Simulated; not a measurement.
C3H3ClFInO2 at 11 levels of theory: results, times and hardware

C3H3ClFInO2 (SMILES [F][In-]1([Cl])[O]C=CC=[O+]1) has 11 atoms, and is taken here as neutral and with spin multiplicity 1. A run at the CCSD(T)/def2-TZVPP level (320 basis functions) took 29 s, on one NVIDIA H100 GPU and 2 threads of an AMD EPYC 7R13 (Zen 3).

Neighbour distances include: In–Cl 2.30 Å, In–F 1.93 Å, In–O 2.10 Å, C–O 1.27 Å. Single points, run with an electronic-structure code. Settings: core potential. Each one ran with one NVIDIA H100 GPU and 2 threads of an AMD EPYC 7R13 (Zen 3).

Method      Basis                       Energy (hartree)  Correlation energy (hartree)  HOMO–LUMO gap (eV)  Dipole (D)  Wall time  Notes
LDA         def2-TZVPP (320 functions)  −1012.47901       –                             3.40                –           12 s
revPBE-D4   def2-TZVPP (320 functions)  −1016.91633       –                             3.46                –           9.5 s
B97M-V      def2-TZVPP (320 functions)  −1016.84816       –                             3.88                –           12 s
r²SCAN-D4   def2-TZVPP (320 functions)  −1016.90622       –                             3.79                5.16        7.5 s      also forces
HSE06-D4    def2-TZVPP (320 functions)  −1016.47343       –                             4.65                –           9.5 s
PBE0-D4     def2-TZVPP (320 functions)  −1016.49972       –                             5.43                –           5.5 s
r²SCAN0-D4  def2-TZVPP (320 functions)  −1016.81191       –                             5.67                –           9.0 s
B2PLYP      def2-TZVPP (320 functions)  −1016.44870       –                             –                   –           13 s       15 frozen orbitals
MP2         def2-QZVPP (584 functions)  −1015.48875       −1.93785                      –                   –           17 s       15 frozen orbitals
RPA@PBE     def2-TZVPP (320 functions)  −1015.89750       −2.49712                      –                   –           9.5 s      15 frozen orbitals
CCSD(T)     def2-TZVPP (320 functions)  −1015.24243       −1.72279                      –                   –           29 s       15 frozen orbitals

No ratio to LDA/def2-TZVPP is drawn for the higher levels, because of different settings or a GPU on a shared host.

The CCSD(T)/def2-TZVPP run was launched with:
    dft run in.yaml --threads 2 --pin off --events-out ev --progress --plain --max-ram 32768MiB --backend cuda --devices 0, --max-vram 18GiB

Times are wall-clock times, each measured once on a shared host, where other jobs can slow it. Other jobs may have used the GPU too. The program was a development build of December 2026, and later builds may differ in speed. Unless noted, its times include a search for a lower state from other starts. The results hold for the settings shown, and need not be converged.
